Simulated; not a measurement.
# How long does CCSD(T) take for C3H3F?

C3H3F has 7 atoms, and is taken here with a charge of +1 and with spin multiplicity 2. A run at the CCSD(T)/def2-TZVPP level (166 basis functions) needed 2.4 min, on 2 threads of an Arm Neoverse V1.

Neighbour distances: C–F 1.39 Å, C–C 1.30 to 1.46 Å, C–H 1.08 to 1.09 Å. Single points, run with an electronic-structure code. Settings: unrestricted. Each run used 2 threads of an Arm Neoverse V1.

| Method | Basis | Energy (hartree) | Correlation energy (hartree) | Wall time | Notes |
| --- | --- | --- | --- | --- | --- |
| PBE-D4 | def2-TZVPP (166 functions) | −215.32055 | – | 11 s |  |
| r²SCAN-D4 | def2-TZVPP (166 functions) | −215.44803 | – | 23 s |  |
| B3LYP-D4 | def2-TZVPP (166 functions) | −215.56114 | – | 16 s |  |
| PBE0-D4 | def2-TZVPP (166 functions) | −215.31989 | – | 17 s |  |
| ωB97M-V | def2-TZVPP (166 functions) | −215.47870 | – | 46 s |  |
| B2PLYP | def2-TZVPP (166 functions) | −215.38957 | – | 9.5 s | 4 frozen orbitals |
| MP2 | def2-QZVPP (318 functions) | −215.13918 | −0.71053 | 42 s | 4 frozen orbitals |
| CCSD(T) | def2-TZVPP (166 functions) | −215.13356 | −0.71423 | 2.4 min | 4 frozen orbitals |

No ratio to PBE-D4/def2-TZVPP is drawn for the higher levels, because of different settings or searches for a lower state.

The CCSD(T)/def2-TZVPP run was launched with `dft run in.yaml --threads 2 --pin off --events-out ev --progress --plain --max-ram 4352MiB`.

Each time is the wall time of a single run on a host shared with other jobs, which makes it rough. The times of the program are those of a development build of December 2026. Unless noted, its times include a search for a lower state from other starts. Results belong to these settings; their convergence is not shown here.
